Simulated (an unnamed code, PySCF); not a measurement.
# C3H4O3: results and run times by method

C3H4O3 (SMILES O=COC1CO1) has 10 atoms, and is taken here as neutral and with spin multiplicity 1.

Neighbour distances: C–O 1.19 to 1.41 Å, C–C 1.46 Å, C–H 1.08 to 1.10 Å. Single points, computed with the unnamed code. Hardware for each run: 2 threads of an Intel Xeon at 2.7 GHz.

| Method | Basis | Energy (hartree) | Wall time | Notes |
| --- | --- | --- | --- | --- |
| r²SCAN-D4 | def2-SVP (104 functions) | −341.91225 | 1.5 s | no search from other starts |
| HF | STO-3G (34 functions) | −336.00324 | 0.25 s |  |

No ratio is drawn from the two times, since the runs differ in settings.

Neighbour distances: C–O 1.19 to 1.41 Å, C–C 1.46 Å, C–H 1.08 to 1.10 Å. TDDFT calculation with polarisability and fields on a grid, run with PySCF 2.14.0 (with in-house routines). Settings: def2-SVPD (161 functions); density fitting; PBE0 (6 singlets and 2 triplets). Result: lowest singlet excitation 5.91 eV, HOMO–LUMO gap 8.14 eV.

The r²SCAN-D4/def2-SVP run was launched with `dft run input.yaml --threads 2 --pin off --max-ram 4350MiB --events-out events.jsonl --progress --plain --runs-dir runs`.

Each time is the wall time of a single run on a shared host, where other jobs can slow it. The unnamed code was a development build of December 2026, and later builds may differ in speed. Unless noted, its times include a search for a lower state from other starts. The results hold for the settings shown, and need not be converged.
